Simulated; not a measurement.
How long does PBE0 take for C2HFLi?

C2HFLi (SMILES [Li][CH]=[C+]F) has 5 atoms, and is taken here with a charge of +1 and with spin multiplicity 3, which need not be its ground state. A run at the PBE0/def2-TZVPD level (140 basis functions) took 32 s, on 1 thread of an Intel Xeon Platinum 8488C (Sapphire Rapids).

Neighbour distances: C–F 1.26 Å, C–C 1.24 Å, Li–C 2.15 Å, C–H 1.09 Å. Single point, run with an electronic-structure code. Settings: def2-TZVPD (140 functions); unrestricted. PBE0 took 32 s on 1 thread of an Intel Xeon Platinum 8488C (Sapphire Rapids). Result: energy −183.53549 hartree.

Another geometry was used too. Neighbour distances: C–F 1.26 Å, C–C 1.21 Å, Li–C 2.22 Å, C–H 1.06 Å. Single point, computed with an electronic-structure code. Settings: def2-SVP (56 functions); unrestricted; no search from other starts. r²SCAN-D4 took 3.9 s on 1 thread of an Intel Xeon Platinum 8488C (Sapphire Rapids). Result: energy −183.42232 hartree.

The PBE0/def2-TZVPD run was launched with:
    dft run input.yaml --threads 1 --pin off --max-ram 2610MiB --events-out events.jsonl --progress --plain --runs-dir runs

Each time is the wall time of a single run on a shared host, where other jobs can slow it. The times of the program are those of a development build of December 2026. Unless noted, its times include a search for a lower state from other starts. Results belong to these settings; their convergence is not shown here.
